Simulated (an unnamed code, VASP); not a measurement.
# MoSi31C32: results and run times by method

The system is a supercell of composition MoSi31C32. A run at the HSE06 level (64 atoms, 1×1×1 shifted k mesh) finished in 2.9 min in the unnamed code, on 7 threads of an Arm Neoverse V2.

Cell: 64 atoms, edges of 8.714 Å, angles of 90°, 10.34 Å³ per atom. Single points with forces, populations and analysis of states, run with the unnamed code. Settings: a 1×1×1 shifted k mesh; no spin polarisation; symmetry off. Each run used 7 threads of an Arm Neoverse V2.

| Method | Basis | Gap (eV) | Largest force (eV/Å) | Wall time |
| --- | --- | --- | --- | --- |
| r²SCAN | PAW, 500 eV | none | 0.284 | 21 s |
| HSE06 | PAW, 420 eV | – | 0.384 | 2.9 min |

No cost ratio is given, since the runs differ in settings. At one k point in this cell, the results of HSE06 may be off.

Cell: 64 atoms, edges of 8.714 Å, angles of 90°, 10.34 Å³ per atom. Its atoms' positions may differ from those above. Single point with forces, stress, populations and fields on a grid, computed with VASP 6.6.1. Settings: plane waves to 520 eV with PAW (C, Mo_sv, Si); a 1×1×1 shifted k mesh; spin-polarised; symmetry off. PBEsol result: gap 0.64 eV, pressure 2.7 GPa, largest force 0.185 eV/Å, net moment 2.00 μB.

The HSE06 run was launched with `dft run in.yaml --threads 7 --pin off --max-ram 13300MiB --runs-dir r --events-out ev --progress --plain`.

Each time is the wall time of a single run on a shared host, where other jobs can slow it. The unnamed code was a development build of December 2026, and later builds may differ in speed. Gaps lie between the cell's highest filled and lowest empty level on the k mesh. The 1×1×1 mesh is coarse, and a denser one would cost more. Results belong to these settings; their convergence is not shown here.
